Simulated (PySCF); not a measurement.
# How long does PBE0 take for C7H16O2?

C7H16O2 (SMILES CCC(O)CC(O)CC) has 25 atoms, and is taken here as neutral and with spin multiplicity 1. An NMR calculation at the PBE0/pcSseg-1 level (233 basis functions) finished in 69 s in PySCF, on 1 thread of an Arm Neoverse N1.

Neighbour distances: C–O 1.41 to 1.42 Å, C–C 1.52 to 1.54 Å, O–H 0.96 to 0.97 Å, C–H 1.09 to 1.10 Å. NMR calculations, computed with PySCF 2.14.0 (with in-house routines). Settings: pcSseg-1 (233 functions); density fitting. Each run used 1 thread of an Arm Neoverse N1.

| Method | Mean C shielding (ppm) | Mean H shielding (ppm) | HOMO–LUMO gap (eV) | Wall time | Notes |
| --- | --- | --- | --- | --- | --- |
| LDA | 138.7 | 29.45 | 6.28 | 41 s | continuum solvent, chloroform |
| PBE0 | 144.6 | 30.07 | 8.30 | 69 s |  |

No ratio is drawn from the two times, since the runs differ in settings.

Each time is the wall time of a single run on a host shared with other jobs, which makes it rough. The results hold for the settings shown, and need not be converged.
